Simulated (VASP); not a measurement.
# The cost of calculations on K18GeSb5

The system is a supercell of composition K18GeSb5 with a charge of −1 per cell. A run at the r²SCAN level (24 atoms, 2×2×2 k mesh) took 26 min in VASP, with 1 MPI rank on an Intel Xeon 6975P-C (Granite Rapids).

Cell: 24 atoms, edges of 10.436, 10.436 and 10.693 Å, angles of 90°, 90° and 120°, 42.02 Å³ per atom. Single points with forces and stress, computed with VASP 6.6.1. Settings: a 2×2×2 k mesh; no spin polarisation.

| Method | Basis | Gap (eV) | Largest force (eV/Å) | Wall time | Hardware | Notes |
| --- | --- | --- | --- | --- | --- | --- |
| PBE | PAW (Ge_d, K_sv, Sb), 410 eV | none | 0.012 | 8.1 min | 1 MPI rank, Intel Xeon |  |
| r²SCAN | PAW (Ge_d, K_sv, Sb), 450 eV | – | 0.055 | 26 min | 1 MPI rank, Intel Xeon 6975P-C (Granite Rapids) | also field gradients |

No cost ratio is given, since the runs differ in hardware and settings. The time of r²SCAN includes a first step with PBE, which took 8.1 min. A busy host probably lengthened the run of r²SCAN.

Each step of the r²SCAN run was launched with `mpirun -np 1 vasp_std > vasp.out`.

Times are wall-clock times, each measured once on a host shared with other jobs, which makes it rough. Results belong to these settings; their convergence is not shown here.
